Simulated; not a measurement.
# How long does PBE0 take for HfH4S2O2?

HfH4S2O2 has 9 atoms, and is taken here as neutral and with spin multiplicity 1. A geometry optimisation at the PBE0-D4/def2-TZVP level (200 basis functions) finished in 4.1 min, on 4 threads of an Arm Neoverse N1. Every run below took under five minutes.

Neighbour distances at the start include: Hf–S 2.48 Å, Hf–O 1.86 Å, Hf–H 2.52 Å, S–H 1.33 Å. Geometry optimisation, computed with an electronic-structure code. Settings: def2-TZVP (200 functions); core potential. PBE0-D4 took 4.1 min on 4 threads of an Arm Neoverse N1. Result: energy −997.14877 hartree, dipole 3.17 D.

The geometry is the same as at the start above. Single point, computed with an electronic-structure code. Settings: def2-SVP (116 functions); no search from other starts; core potential. r²SCAN-D4 took 1.4 s on 2 threads of an Intel Xeon 6975P-C (Granite Rapids). Result: energy −996.93222 hartree, HOMO–LUMO gap 2.71 eV.

The PBE0-D4/def2-TZVP run was launched with `dft run in.yaml --threads 4 --pin off --events-out ev --progress --plain --max-ram 10444MiB`.

Each time is the wall time of a single run on a host shared with other jobs, which makes it rough. The times of the program are those of a development build of December 2026. Unless noted, its times include a search for a lower state from other starts. Results belong to these settings; their convergence is not shown here.
